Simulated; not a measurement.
# Timings for TaSi11O24: r²SCAN and HSE06

The system is a supercell of composition TaSi11O24 with a charge of +1 per cell. A run at the HSE06 level (36 atoms, 1×1×1 shifted k mesh) finished in 15 s, on one NVIDIA H100 GPU and 4 threads of an AMD EPYC 7R13 (Zen 3). Every run below took under a minute.

Cell: 36 atoms, edges of 9.902, 9.902 and 5.443 Å, angles of 90°, 90° and 120°, 12.84 Å³ per atom. Single points with forces, populations and analysis of states, computed with an electronic-structure code. Settings: a 1×1×1 shifted k mesh; no spin polarisation; symmetry off.

| Method | Basis | Gap (eV) | Largest force (eV/Å) | Wall time | Hardware |
| --- | --- | --- | --- | --- | --- |
| r²SCAN | PAW, 500 eV | 5.43 | 0.247 | 15 s | 4 threads, AMD EPYC 7R13 (Zen 3) |
| HSE06 | PAW, 420 eV | 6.69 | 0.298 | 15 s | 1 × NVIDIA H100 + 4 threads, AMD EPYC 7R13 (Zen 3) |

No cost ratio is given, since the runs differ in hardware and settings.

The HSE06 run was launched with `dft run in.yaml --threads 4 --pin off --max-ram 61750MiB --runs-dir r --events-out ev --progress --plain --backend cuda --devices 0, --max-vram 37GiB`.

Times are wall-clock times, each measured once on a host shared with other jobs, which makes it rough. Other jobs may have used the GPU too. The program was a development build of December 2026, and later builds may differ in speed. Gaps lie between the cell's highest filled and lowest empty level on the k mesh. The 1×1×1 mesh is coarse, and a denser one would cost more. The results hold for the settings shown, and need not be converged.
